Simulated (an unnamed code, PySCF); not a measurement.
# How long does CCSD(T) take for C7H7F?

C7H7F (SMILES Cc1ccc(F)cc1) has 15 atoms, and is taken here as neutral and with spin multiplicity 1. A run at the CCSD(T)/def2-TZVPP level (346 basis functions) needed 14 s in the unnamed code, on one NVIDIA H100 GPU and 2 threads of an AMD EPYC 7R13 (Zen 3).

Neighbour distances: C–F 1.34 Å, C–C 1.38 to 1.50 Å, C–H 1.08 to 1.09 Å. Single points, run with the unnamed code. Each one ran with one NVIDIA H100 GPU and 2 threads of an AMD EPYC 7R13 (Zen 3).

| Method | Basis | Energy (hartree) | Correlation energy (hartree) | HOMO–LUMO gap (eV) | Dipole (D) | Wall time | Notes |
| --- | --- | --- | --- | --- | --- | --- | --- |
| BLYP-D4 | def2-TZVPP (346 functions) | −370.84694 | – | 4.48 | – | 6.5 s |  |
| revPBE-D4 | def2-TZVPP (346 functions) | −370.88099 | – | 4.52 | – | 6.0 s |  |
| B97M-V | def2-TZVPP (346 functions) | −370.92848 | – | 4.89 | – | 7.0 s |  |
| r²SCAN-D4 | def2-TZVPP (346 functions) | −370.74865 | – | 4.84 | 1.79 | 8.0 s | also forces |
| BHLYP-D4 | def2-TZVPP (346 functions) | −370.75649 | – | 8.27 | – | 8.0 s |  |
| HSE06-D4 | def2-TZVPP (346 functions) | −370.51430 | – | 5.65 | – | 8.5 s |  |
| PBE0-D4 | def2-TZVPP (346 functions) | −370.53474 | – | 6.42 | – | 8.0 s |  |
| PBE-QIDH | def2-TZVPP (346 functions) | −370.46451 | – | – | – | 11 s | 8 frozen orbitals |
| MP2 | def2-QZVPP (666 functions) | −370.20403 | −1.45573 | – | – | 10 s | 8 frozen orbitals |
| RPA@PBE | def2-TZVPP (346 functions) | −370.80233 | −2.14276 | – | – | 8.0 s | 8 frozen orbitals |
| CCSD(T) | def2-TZVPP (346 functions) | −370.19015 | −1.45737 | – | – | 14 s | 8 frozen orbitals |

No ratio to BLYP-D4/def2-TZVPP is drawn for the higher levels, because of different settings or a GPU on a shared host.

Neighbour distances: C–F 1.34 Å, C–C 1.38 to 1.50 Å, C–H 1.08 to 1.09 Å. NMR calculations, computed with PySCF 2.14.0 (with in-house routines). Settings: pcSseg-2 (386 functions); density fitting. Hardware for each run: 2 threads of an Intel Xeon Platinum 8259CL (Cascade Lake).

| Method | Mean C shielding (ppm) | Mean H shielding (ppm) | HOMO–LUMO gap (eV) |
| --- | --- | --- | --- |
| KT3 | 68.7 | 26.57 | 4.57 |
| B97-2 | 63.6 | 26.44 | 6.13 |

The CCSD(T)/def2-TZVPP run was launched with `dft run in.yaml --threads 2 --pin off --events-out ev --progress --plain --max-ram 32768MiB --backend cuda --devices 0, --max-vram 18GiB`.

Times are wall-clock times, each measured once on a host shared with other jobs, which makes it rough. Other jobs may have used the GPU too. The unnamed code was a development build of December 2026, and later builds may differ in speed. Unless noted, its times include a search for a lower state from other starts. The results hold for the settings shown, and need not be converged.
